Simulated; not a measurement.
# CrReO4: results and run times by method

The system is a crystal of composition CrReO4. A run at the r²SCAN level (12 atoms, 5×5×5 k mesh) needed 8.3 s, on 4 threads of an AMD EPYC 9R14 (Zen 4). Every run below took under a minute.

Cell: 12 atoms, space group C2/m, edges of 5.474, 5.474 and 4.612 Å, angles of 91.7°, 91.7° and 62.7°, 10.23 Å³ per atom. Single points with forces and stress, computed with an electronic-structure code.

| Method | Basis | k mesh | Gap (eV) | Pressure (GPa) | Largest force (eV/Å) | Net moment (μB) | Wall time | Hardware | Notes |
| --- | --- | --- | --- | --- | --- | --- | --- | --- | --- |
| PBE | PAW, 420 eV | 4×4×4 | none | 2.1 | 3.008 | 4.56 | 35 s | 1 thread, Intel Xeon Platinum 8488C (Sapphire Rapids) | spin-polarised; also populations |
| r²SCAN | PAW (an earlier set), 500 eV | 5×5×5 | none | −9.5 | 2.678 | – | 8.3 s | 4 threads, AMD EPYC 9R14 (Zen 4) | no spin polarisation |

No ratio is drawn from the two times, since the runs differ in hardware and settings. The forces show that the atoms are well away from equilibrium.

The r²SCAN run was launched with `dft run input.yaml --threads 4 --pin off --max-ram 10240MiB --backend cpu --events-out ev --progress --plain --runs-dir out`.

Times are wall-clock times, each measured once on a shared host, where other jobs can slow it. The program was a development build of December 2026, and later builds may differ in speed. Results belong to these settings; their convergence is not shown here.
